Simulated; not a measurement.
The cost of calculations on BHOF3

BHOF3 (SMILES FB(F)F.[OH-]) has 6 atoms, and is taken here with a charge of −1 and with spin multiplicity 1. A run at the CCSD(T)/def2-TZVPPD level (214 basis functions) took 26 s, on 4 threads of an Intel Xeon 6975P-C (Granite Rapids). Every run below took under a minute.

Neighbour distances: B–F 1.40 to 1.42 Å, O–H 0.96 Å. No bond of normal length joins HO and BF3, which come within 2.88 Å. Single points, run with an electronic-structure code. Settings: def2-TZVPPD (214 functions). Each one ran with 4 threads of an Intel Xeon 6975P-C (Granite Rapids).

Method     Energy (hartree)  Correlation energy (hartree)  HOMO–LUMO gap (eV)  Wall time  Notes
PBE-D4     −400.15022        –                             –                   0.65 s
r²SCAN-D4  −400.36355        –                             –                   1.1 s
B3LYP-D4   −400.55204        –                             –                   1.0 s
PBE0-D4    −400.13198        –                             3.95                0.90 s
ωB97M-V    −400.43464        –                             –                   2.2 s
CCSD(T)    −399.90336        −1.17356                      –                   26 s       5 frozen orbitals

At the same numerical settings on the same kind of machine, ωB97M-V took about 2.0 times as long as r²SCAN-D4, and CCSD(T) about 23 times. No ratio to r²SCAN-D4 is drawn for PBE0-D4, because of a very short run.

The CCSD(T) run was launched with:
    dft run in.yaml --threads 4 --pin off --events-out ev --progress --plain --max-ram 9574MiB

Each time is the wall time of a single run on a shared host, where other jobs can slow it. The times of the program are those of a development build of December 2026. Unless noted, its times include a search for a lower state from other starts. The results hold for the settings shown, and need not be converged.
